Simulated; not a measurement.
GaSi2H5F: results and run times by method

GaSi2H5F (SMILES [F][Ga]([SiH2+])[SiH3]) has 9 atoms, and is taken here with a charge of +1 and with spin multiplicity 1. A run at the r²SCAN-D4/def2-SVP level (107 basis functions) finished in 2.0 s, on 2 threads of an Arm Neoverse V2. Every run below took under ten seconds.

Neighbour distances: Ga–Si 2.52 to 2.59 Å, Ga–F 1.82 Å, Si–H 1.47 to 1.49 Å. Single points, computed with an electronic-structure code. Hardware for each run: 2 threads of an Arm Neoverse V2.

Method     Basis                     Energy (hartree)  HOMO–LUMO gap (eV)  Wall time  Notes
r²SCAN-D4  def2-SVP (107 functions)  −2605.79007       2.88                2.0 s      no search from other starts
HF         STO-3G (46 functions)     −2572.81160       –                   0.36 s

No ratio is drawn from the two times, since the runs differ in settings.

The r²SCAN-D4/def2-SVP run was launched with:
    dft run input.yaml --threads 2 --pin off --max-ram 4350MiB --events-out events.jsonl --progress --plain --runs-dir runs

Times are wall-clock times, each measured once on a shared host, where other jobs can slow it. The times of the program are those of a development build of December 2026. Unless noted, its times include a search for a lower state from other starts. Results belong to these settings; their convergence is not shown here.
